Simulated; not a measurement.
# How long does CCSD(T) take for C4H10BPS?

C4H10BPS (SMILES C=CCB(P)SC) has 17 atoms, and is taken here as neutral and with spin multiplicity 1. A run at the CCSD(T)/def2-SVP level (156 basis functions) finished in 38 s, on 4 threads of an Arm Neoverse V1. Every run below took under a minute.

Neighbour distances include: C–S 1.81 Å, B–S 1.78 Å, B–P 1.91 Å, C–C 1.33 to 1.50 Å. Single points, run with an electronic-structure code. Each one ran with 4 threads of an Arm Neoverse V1.

| Method | Basis | Energy (hartree) | Correlation energy (hartree) | Wall time | Notes |
| --- | --- | --- | --- | --- | --- |
| MP2 | def2-TZVPP (379 functions) | −921.45210 | −1.10866 | 12 s | 15 frozen orbitals |
| CCSD(T) | def2-SVP (156 functions) | −920.90731 | −1.01645 | 38 s | 15 frozen orbitals |

No cost ratio is given, since the runs differ in settings.

Another geometry was used too. Neighbour distances include: C–S 1.83 Å, B–S 1.77 Å, B–P 1.91 Å, C–C 1.32 to 1.50 Å. Single point, run with an electronic-structure code. Settings: def2-SVP (156 functions); no search from other starts. r²SCAN-D4 took 2.5 s on 4 threads of an Arm Neoverse V1. Result: energy −922.31405 hartree.

The CCSD(T)/def2-SVP run was launched with `dft run input.yaml --threads 4 --pin off --max-ram 7830MiB --events-out events.jsonl --progress --plain --runs-dir runs`.

Times are wall-clock times, each measured once on a host shared with other jobs, which makes it rough. The times of the program are those of a development build of December 2026. Unless noted, its times include a search for a lower state from other starts. The results hold for the settings shown, and need not be converged.
